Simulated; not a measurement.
# What PBE and HSE06 cost for Mo24CHS47

The system is a supercell of composition Mo24CHS47. A run at the HSE06 level (73 atoms, 1×1×1 shifted k mesh) finished in 70 s, on one NVIDIA H100 GPU and 4 threads of an AMD EPYC 7R13 (Zen 3), building on an earlier run. Every run below took under five minutes.

Cell: 73 atoms, edges of 10.816, 10.816 and 12.083 Å, angles of 90°, 90° and 120°, 16.77 Å³ per atom. Single points with forces, computed with an electronic-structure code. Settings: spin-polarised; total moment held. Each one ran with one NVIDIA H100 GPU and 4 threads of an AMD EPYC 7R13 (Zen 3).

| Method | Basis | k mesh | Gap (eV) | Largest force (eV/Å) | Net moment (μB) | Wall time | Notes |
| --- | --- | --- | --- | --- | --- | --- | --- |
| PBE | PAW (an earlier set), 420 eV | 2×2×2 shifted | none | 0.093 | 1.00 | 22 s | started from an earlier run; also populations, field gradients and analysis of states |
| r²SCAN | PAW (an earlier set), 500 eV | 1×1×1 shifted | 0.08 | 0.207 | 1.00 | 14 s |  |
| HSE06 | PAW (an earlier set), 420 eV | 1×1×1 shifted | – | 0.566 | – | 70 s | started from an earlier run; also populations, field gradients and analysis of states |

No ratio to PBE is drawn for r²SCAN or HSE06, since the runs differ in settings. At one k point in this cell, the results of HSE06 may be off.

Times are wall-clock times, each measured once on a shared host, where other jobs can slow it. Other jobs may have used the GPU too. The times of the program are those of a development build of December 2026. With spin, its times can include a search for a lower state. Gaps lie between the cell's highest filled and lowest empty level on the k mesh. The results hold for the settings shown, and need not be converged.
